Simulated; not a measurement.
# Ga2As3: results and run times by method

Ga2As3 has 5 atoms, and is taken here as neutral and with spin multiplicity 2. A run at the B2PLYP/ANO-RCC-VTZP level (215 basis functions) took 53 s, on 4 threads of an Arm Neoverse V2. Every run below took under five minutes.

Neighbour distances: As–As 2.32 Å, Ga–As 2.36 to 2.43 Å, Ga–Ga 2.85 Å. Single points, computed with an electronic-structure code. Settings: unrestricted; no search from other starts. Each one ran with 4 threads of an Arm Neoverse V2.
- PBE-D4 (def2-TZVPD, 270 functions; started from an earlier run): 32 s; energy −10555.86426 hartree
- r²SCAN-D4 (def2-TZVPD, 270 functions; started from an earlier run): 96 s; energy −10557.38004 hartree
- PBE0-D4 (def2-TZVPD, 270 functions): 70 s; energy −10556.11280 hartree
- B2PLYP (ANO-RCC-VTZP, 215 functions; 45 frozen orbitals; density fitting): 53 s; energy −10668.38400 hartree

No ratio to PBE-D4/def2-TZVPD is drawn for r²SCAN-D4/def2-TZVPD, PBE0-D4/def2-TZVPD or B2PLYP/ANO-RCC-VTZP, because of different settings or a start from an earlier run. ⟨S²⟩ of the unrestricted determinant reaches 1.02, against 0.75 for a pure spin state.

The B2PLYP/ANO-RCC-VTZP run was launched with `dft run in.yaml --threads 4 --pin off --events-out ev --progress --plain --max-ram 4787MiB`.

Times are wall-clock times, each measured once on a host shared with other jobs, which makes it rough. The times of the program are those of a development build of December 2026. The results hold for the settings shown, and need not be converged.
